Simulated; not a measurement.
# What HF and r²SCAN cost for AlGeSiH5

AlGeSiH5 has 8 atoms, and is taken here as neutral and with spin multiplicity 1. A run at the r²SCAN-D4/def2-SVP level (93 basis functions) took 2.1 s, on 2 threads of an Intel Xeon Platinum 8259CL (Cascade Lake). Every run below took under ten seconds.

Neighbour distances include: Ge–Si 2.59 Å, Al–Ge 2.58 Å, Al–Si 2.41 Å, Si–H 1.49 Å. Single points, run with an electronic-structure code. Hardware for each run: 2 threads of an Intel Xeon Platinum 8259CL (Cascade Lake).

| Method | Basis | Energy (hartree) | HOMO–LUMO gap (eV) | Wall time | Notes |
| --- | --- | --- | --- | --- | --- |
| r²SCAN-D4 | def2-SVP (93 functions) | −2611.38406 | 2.11 | 2.1 s | no search from other starts |
| HF | STO-3G (41 functions) | −2579.13573 | – | 0.38 s |  |

No cost ratio is given, since the runs differ in settings.

The r²SCAN-D4/def2-SVP run was launched with `dft run input.yaml --threads 2 --pin off --max-ram 4350MiB --events-out events.jsonl --progress --plain --runs-dir runs`.

Each time is the wall time of a single run on a shared host, where other jobs can slow it. The program was a development build of December 2026, and later builds may differ in speed. Unless noted, its times include a search for a lower state from other starts. Results belong to these settings; their convergence is not shown here.
